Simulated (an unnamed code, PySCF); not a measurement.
# How long does CCSD(T) take for C6H8?

C6H8 (SMILES C=CC#CCC) has 14 atoms, and is taken here as neutral and with spin multiplicity 1. A run at the CCSD(T)/def2-SVP level (124 basis functions) finished in 35 s in the unnamed code, on 2 threads of an Intel Xeon at 2.5 GHz (Skylake/Cascade Lake).

Neighbour distances: C–C 1.22 to 1.53 Å, C–H 1.09 to 1.11 Å. Single points, run with the unnamed code. Each one ran with 2 threads of an Intel Xeon at 2.5 GHz (Skylake/Cascade Lake).
- PBE0 (def2-SVPD, 184 functions; also forces): 13 s; energy −232.92071 hartree, HOMO–LUMO gap 5.92 eV, dipole 0.72 D
- MP2 (def2-TZVPP, 298 functions; 6 frozen orbitals): 24 s; energy −232.84313 hartree, correlation energy −0.97099 hartree
- CCSD(T) (def2-SVP, 124 functions; 6 frozen orbitals): 35 s; energy −232.51025 hartree, correlation energy −0.89205 hartree

No ratio to PBE0/def2-SVPD is drawn for MP2/def2-TZVPP or CCSD(T)/def2-SVP, since the runs differ in settings.

Another geometry was used too. Neighbour distances: C–C 1.20 to 1.53 Å, C–H 1.08 to 1.09 Å. TDDFT calculations with polarisability, run with PySCF 2.14.0 (with in-house routines). Settings: def2-SVPD (184 functions); density fitting.
- revPBE (1 singlet and 5 triplets; Tamm–Dancoff): lowest singlet excitation 4.75 eV, HOMO–LUMO gap 4.13 eV
- PBE0 (6 singlets and 2 triplets): lowest singlet excitation 5.16 eV, HOMO–LUMO gap 6.08 eV

Neighbour distances: C–C 1.20 to 1.53 Å, C–H 1.08 to 1.09 Å. Single point, run with the unnamed code. Settings: def2-SVP (124 functions); no search from other starts. r²SCAN-D4 took 4.2 s on 2 threads of an Intel Xeon at 2.5 GHz (Skylake/Cascade Lake). Result: energy −233.04720 hartree, HOMO–LUMO gap 4.51 eV.

The CCSD(T)/def2-SVP run was launched with `dft run input.yaml --threads 2 --pin off --max-ram 5220MiB --events-out events.jsonl --progress --plain --runs-dir runs`.

Times are wall-clock times, each measured once on a shared host, where other jobs can slow it. The times of the unnamed code are those of a development build of December 2026. Unless noted, its times include a search for a lower state from other starts. Results belong to these settings; their convergence is not shown here.
